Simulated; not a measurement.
What PBE and r²SCAN cost for Na2Pd2Se3

The system is a crystal of composition Na2Pd2Se3. A run at the r²SCAN level (7 atoms, 8×8×8 k mesh) finished in 2.6 min, on 1 thread of an Arm Neoverse V1. Every run below took under ten minutes.

Cell: 7 atoms, space group Immm, edges of 6.915 Å, angles of 133°, 101.7° and 96.6°, 31.64 Å³ per atom. Single points with forces and stress, run with an electronic-structure code. Settings: an 8×8×8 k mesh; no spin polarisation. Each one ran with 1 thread of an Arm Neoverse V1.

Method  Basis        Gap (eV)  Pressure (GPa)  Largest force (eV/Å)  Wall time  Notes
PBE     PAW, 420 eV  none      0.0             0.003                 5.2 min    also bands on a path, DOS, Bader charges and populations
r²SCAN  PAW, 500 eV  none      −0.9            0.231                 2.6 min

No cost ratio is given, since the runs differ in settings.

The r²SCAN run was launched with:
    dft run input.yaml --threads 1 --pin off --max-ram 2560MiB --backend cpu --events-out ev --progress --plain --runs-dir out

Times are wall-clock times, each measured once on a shared host, where other jobs can slow it. The program was a development build of December 2026, and later builds may differ in speed. The results hold for the settings shown, and need not be converged.
